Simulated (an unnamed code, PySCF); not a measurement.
# The cost of calculations on C3H5ClF2O2S

C3H5ClF2O2S (SMILES CC(F)(CF)S(=O)(=O)Cl) has 14 atoms, and is taken here as neutral and with spin multiplicity 1. A run at the CCSD(T)/def2-SVP level (159 basis functions) took 76 s in the unnamed code, on 4 threads of an Arm Neoverse V1.

Neighbour distances include: S–Cl 2.08 Å, S–O 1.45 Å, C–S 1.86 Å, C–F 1.36 Å. Single points, run with the unnamed code. Each one ran with 4 threads of an Arm Neoverse V1.
- MP2 (def2-TZVPP, 371 functions; 17 frozen orbitals): 15 s; energy −1324.17686 hartree, correlation energy −1.86592 hartree
- CCSD(T) (def2-SVP, 159 functions; 17 frozen orbitals): 76 s; energy −1322.91809 hartree, correlation energy −1.53233 hartree

No ratio is drawn from the two times, since the runs differ in settings.

Another geometry was used too. Neighbour distances include: S–Cl 2.02 Å, S–O 1.42 Å, C–S 1.86 Å, C–F 1.36 Å. NMR calculation with field gradients and fields on a grid, computed with PySCF 2.14.0 (with in-house routines). Settings: pcSseg-1 (192 functions); density fitting; PBE0. Result: mean C shielding 113.4 ppm, mean H shielding 28.40 ppm, HOMO–LUMO gap 7.61 eV.

Another geometry was used too. Neighbour distances include: S–Cl 2.02 Å, S–O 1.42 Å, C–S 1.87 Å, C–F 1.36 Å. Single point, computed with the unnamed code. Settings: def2-SVP (159 functions); no search from other starts. r²SCAN-D4 took 2.8 s on 4 threads of an Arm Neoverse V1. Result: energy −1324.87745 hartree.

The CCSD(T)/def2-SVP run was launched with `dft run input.yaml --threads 4 --pin off --max-ram 7830MiB --events-out events.jsonl --progress --plain --runs-dir runs`.

Times are wall-clock times, each measured once on a host shared with other jobs, which makes it rough. The unnamed code was a development build of December 2026, and later builds may differ in speed. Unless noted, its times include a search for a lower state from other starts. Results belong to these settings; their convergence is not shown here.
